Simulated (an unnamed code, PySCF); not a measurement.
# How long does PBE0 take for C3H6N2SeSi?

C3H6N2SeSi (SMILES [SiH3]Cc1cn[se]n1) has 13 atoms, and is taken here as neutral and with spin multiplicity 1. A TDDFT calculation at the PBE0/def2-SVPD level (213 basis functions) took 38 s in PySCF, on 1 thread of an Arm Neoverse V1.

Neighbour distances include: N–Se 1.77 Å, Si–C 1.92 Å, C–N 1.30 to 1.31 Å, C–C 1.43 to 1.47 Å. Single points, computed with the unnamed code. Hardware for each run: 4 threads of an Arm Neoverse V1.
- r²SCAN-D4 (def2-SVP, 150 functions; no search from other starts): energy −2917.73686 hartree
- HF (STO-3G, 58 functions): energy −2882.32391 hartree

Another geometry was used too. Neighbour distances include: N–Se 1.77 Å, Si–C 1.92 Å, C–N 1.30 to 1.31 Å, C–C 1.42 to 1.48 Å. TDDFT calculation with polarisability, computed with PySCF 2.14.0 (with in-house routines). Settings: def2-SVPD (213 functions); density fitting. PBE0 (6 singlets and 2 triplets) took 38 s on 1 thread of an Arm Neoverse V1. Result: lowest singlet excitation 4.66 eV, HOMO–LUMO gap 5.53 eV.

The r²SCAN-D4/def2-SVP run was launched with `dft run input.yaml --threads 4 --pin off --max-ram 7830MiB --events-out events.jsonl --progress --plain --runs-dir runs`.

Each time is the wall time of a single run on a shared host, where other jobs can slow it. The unnamed code was a development build of December 2026. The results hold for the settings shown, and need not be converged.
